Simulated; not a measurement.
How long does CCSD take for AuSi2PNH6F3?

AuSi2PNH6F3 has 14 atoms, and is taken here with a charge of −1 and with spin multiplicity 2. A run at the CCSD/def2-TZVPP level (390 basis functions) needed 6.7 min, on one NVIDIA H100 GPU and 4 threads of an AMD EPYC 7R13 (Zen 3).

Neighbour distances include: Au–P 2.17 Å, Au–N 1.99 Å, P–F 1.54 Å, Si–N 1.72 Å. Single points, computed with an electronic-structure code. Settings: restricted open-shell; core potential. Each one ran with one NVIDIA H100 GPU and 4 threads of an AMD EPYC 7R13 (Zen 3).

Method        Basis                       Energy (hartree)  Correlation energy (hartree)  Wall time  Notes
HSE06-D3(BJ)  def2-TZVPD (383 functions)  −1413.60386       –                             12 s       also forces
CCSD          def2-TZVPP (390 functions)  −1412.02935       −2.02400                      6.7 min    19 frozen orbitals

No cost ratio is given, since the runs differ in settings.

The CCSD/def2-TZVPP run was launched with:
    dft run in.yaml --threads 4 --pin off --events-out ev --progress --plain --max-ram 41984MiB --backend cuda --devices 0, --max-vram 37GiB

Each time is the wall time of a single run on a shared host, where other jobs can slow it. Other jobs may have used the GPU too. The program was a development build of December 2026, and later builds may differ in speed. Unless noted, its times include a search for a lower state from other starts. The results hold for the settings shown, and need not be converged.
